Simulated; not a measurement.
# The cost of calculations on CH2AlClSi

CH2AlClSi (SMILES [Si]=[CH][AlH][Cl]) has 6 atoms, and is taken here as neutral and with spin multiplicity 1. A run at the CCSD(T)/def2-TZVP level (154 basis functions) finished in 22 s, on 1 thread of an Intel Xeon Platinum 8488C (Sapphire Rapids). Every run below took under a minute.

Neighbour distances include: Al–Cl 2.14 Å, Si–C 1.71 Å, Al–C 1.91 Å, Al–H 1.58 Å. Single points, run with an electronic-structure code. Each one ran with 1 thread of an Intel Xeon Platinum 8488C (Sapphire Rapids).

| Method | Basis | Energy (hartree) | Correlation energy (hartree) | HOMO–LUMO gap (eV) | Dipole (D) | Wall time | Notes |
| --- | --- | --- | --- | --- | --- | --- | --- |
| PBE0 | def2-TZVPD (187 functions) | −1031.04469 | – | 4.81 | 1.82 | 7.5 s | also forces |
| CCSD(T) | def2-TZVP (154 functions) | −1030.01523 | −0.57767 | – | – | 22 s | 16 frozen orbitals |

No cost ratio is given, since the runs differ in settings.

The CCSD(T)/def2-TZVP run was launched with `dft run input.yaml --threads 1 --pin off --max-ram 2610MiB --events-out events.jsonl --progress --plain --runs-dir runs`.

Times are wall-clock times, each measured once on a shared host, where other jobs can slow it. The times of the program are those of a development build of December 2026. Unless noted, its times include a search for a lower state from other starts. The results hold for the settings shown, and need not be converged.
